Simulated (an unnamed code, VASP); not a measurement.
How long does HSE06 take for Ba3Ca3Ti6O18?

The system is an interface cell of composition Ba3Ca3Ti6O18. A run at the HSE06 level (30 atoms, 6×6×1 k mesh) took 6.8 min in the unnamed code, on 4 threads of an Intel Xeon at 2.7 GHz.

Cell: 30 atoms, edges of 3.970, 3.970 and 23.296 Å, angles of 90°. Single point with fields on a grid, computed with the unnamed code. Settings: plane waves to 420 eV with PAW (an earlier set); a 6×6×1 k mesh; no spin polarisation. HSE06 took 6.8 min on 4 threads of an Intel Xeon at 2.7 GHz. Result: gap 3.09 eV.

The cell is the same as above. Single point with forces, stress and fields on a grid, computed with VASP 6.6.1. Settings: plane waves to 520 eV with PAW (Ba_sv, Ca_sv, O, Ti_sv); a 6×6×1 k mesh; no spin polarisation; PBEsol. Result: gap 1.56 eV, largest force 0.066 eV/Å.

The HSE06 run was launched with:
    dft run input.yaml --threads 4 --pin off --max-ram 12288MiB --backend cpu --events-out ev --progress --plain --runs-dir out

Each time is the wall time of a single run on a shared host, where other jobs can slow it. The unnamed code was a development build of December 2026, and later builds may differ in speed. Gaps lie between the cell's highest filled and lowest empty level on the k mesh. Results belong to these settings; their convergence is not shown here.
